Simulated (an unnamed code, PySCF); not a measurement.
# What KT2 and PBE0 cost for C4H8NP

C4H8NP (SMILES CN(C)P1C=C1) has 14 atoms, and is taken here as neutral and with spin multiplicity 1. A TDDFT calculation at the PBE0/def2-SVPD level (188 basis functions) needed 22 s in PySCF, on 1 thread of an Arm Neoverse V2.

Neighbour distances include: P–N 1.75 Å, C–P 1.83 Å, C–N 1.45 Å, C–C 1.31 Å. TDDFT calculations with polarisability, computed with PySCF 2.14.0 (with in-house routines). Settings: density fitting. Each run used 1 thread of an Arm Neoverse V2.
- KT2 (IGLO-II, 193 functions; 1 singlet and 5 triplets): 23 s; lowest singlet excitation 3.40 eV, HOMO–LUMO gap 3.39 eV
- PBE0 (def2-SVPD, 188 functions; 6 singlets and 2 triplets): 22 s; lowest singlet excitation 4.19 eV, HOMO–LUMO gap 5.54 eV

No ratio is drawn from the two times, since the runs differ in settings.

Another geometry was used too. Neighbour distances include: P–N 1.73 Å, C–P 1.85 Å, C–N 1.45 Å, C–C 1.31 Å. Single point, run with the unnamed code. Settings: def2-SVP (128 functions); no search from other starts. r²SCAN-D4 result: energy −552.84007 hartree.

The r²SCAN-D4/def2-SVP run was launched with `dft run input.yaml --threads 2 --pin off --max-ram 4350MiB --events-out events.jsonl --progress --plain --runs-dir runs`.

Each time is the wall time of a single run on a host shared with other jobs, which makes it rough. The unnamed code was a development build of December 2026. The results hold for the settings shown, and need not be converged.
